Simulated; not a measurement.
# CTa at 11 levels of theory: results, times and hardware

CTa has 2 atoms, and is taken here with a charge of +1 and with spin multiplicity 5, which need not be its ground state. A run at the CCSD(T)/def2-QZVPP level (138 basis functions) finished in 57 s, on one NVIDIA H100 GPU and 2 threads of an AMD EPYC 7R13 (Zen 3).

Neighbour distances: Ta–C 1.76 Å. Single points, run with an electronic-structure code. Settings: unrestricted; core potential.

| Method | Basis | Energy (hartree) | Correlation energy (hartree) | Wall time | Hardware | Notes |
| --- | --- | --- | --- | --- | --- | --- |
| LDA | def2-SVP (46 functions) | −94.01412 | – | 3.3 s | 1 thread, Arm Neoverse V1 |  |
| PBE | def2-SVP (46 functions) | −94.49242 | – | 6.5 s | 1 thread, Arm Neoverse V1 |  |
| r²SCAN | def2-SVP (46 functions) | −94.52110 | – | 26 s | 1 thread, Arm Neoverse V1 |  |
| HF | def2-SVP (46 functions) | −93.74210 | – | 1.9 s | 1 thread, Arm Neoverse V1 |  |
| B3LYP | def2-SVP (46 functions) | −94.52811 | – | 6.0 s | 1 thread, Arm Neoverse V1 |  |
| PBE0 | def2-SVP (46 functions) | −94.45214 | – | 6.5 s | 1 thread, Arm Neoverse V1 |  |
| ωB97M-V | def2-SVP (46 functions) | −94.40243 | – | 32 s | 1 thread, Arm Neoverse V1 |  |
| PBE-QIDH | def2-SVP (46 functions) | −94.24884 | – | 7.5 s | 1 thread, Arm Neoverse V1 | 5 frozen orbitals |
| RPA@PBE | def2-SVP (46 functions) | −94.01635 | −0.29495 | 11 s | 1 thread, Arm Neoverse V1 | 5 frozen orbitals |
| CCSD(T) | def2-SVP (46 functions) | −93.92305 | −0.18095 | 16 s | 1 thread, Arm Neoverse V1 | 5 frozen orbitals |
| CCSD(T) | def2-QZVPP (138 functions) | −94.02953 | −0.22338 | 57 s | 1 × NVIDIA H100 + 2 threads, AMD EPYC 7R13 (Zen 3) | 5 frozen orbitals |
| CCSDT(Q) | def2-SVP (46 functions) | −93.92535 | −0.18325 | 44 s | 1 thread, Arm Neoverse V1 | 5 frozen orbitals |

No ratio to PBE/def2-SVP is drawn for the higher levels, because of different hardware or settings or searches for a lower state. ⟨S²⟩ of the unrestricted determinant reaches 6.16, against 6.00 for a pure spin state. CCSDT(Q)/def2-SVP lies 2.30 millihartree below CCSD(T)/def2-SVP. The T1 diagnostic reaches 0.062, so coupled cluster is less dependable here than usual.

The CCSD(T)/def2-QZVPP run was launched with `dft run in.yaml --threads 2 --pin off --events-out ev --progress --plain --max-ram 24576MiB --backend cuda --devices 0, --max-vram 18GiB`.

Each time is the wall time of a single run on a host shared with other jobs, which makes it rough. Other jobs may have used the GPU too. The program was a development build of December 2026, and later builds may differ in speed. Unless noted, its times include a search for a lower state from other starts. The results hold for the settings shown, and need not be converged.
